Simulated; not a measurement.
# How long does PBE0 take for CH7HfNO3?

CH7HfNO3 has 13 atoms, and is taken here with a charge of +1 and with spin multiplicity 2. A run at the PBE0/def2-SVPD level (200 basis functions) finished in 17 s, on 2 threads of an Intel Xeon Platinum 8259CL (Cascade Lake). Every run below took under a minute.

Neighbour distances include: Hf–O 1.94 to 1.95 Å, Hf–N 2.04 Å, C–N 1.45 Å, O–H 0.95 Å. Single point with forces, run with an electronic-structure code. Settings: def2-mTZVP (167 functions); unrestricted; core potential. LC-ωPBE took 18 s on 4 threads of an Arm Neoverse V2. Result: energy −370.60228 hartree.

Another geometry was used too. Neighbour distances include: Hf–O 1.94 Å, Hf–N 2.04 Å, C–N 1.44 Å, O–H 0.95 Å. Single point, run with an electronic-structure code. Settings: def2-SVPD (200 functions); unrestricted; core potential. PBE0 took 17 s on 2 threads of an Intel Xeon Platinum 8259CL (Cascade Lake). Result: energy −370.10002 hartree.

The PBE0/def2-SVPD run was launched with `dft run input.yaml --threads 2 --pin off --max-ram 6090MiB --events-out events.jsonl --progress --plain --runs-dir runs`.

Times are wall-clock times, each measured once on a host shared with other jobs, which makes it rough. The program was a development build of December 2026, and later builds may differ in speed. Unless noted, its times include a search for a lower state from other starts. The results hold for the settings shown, and need not be converged.
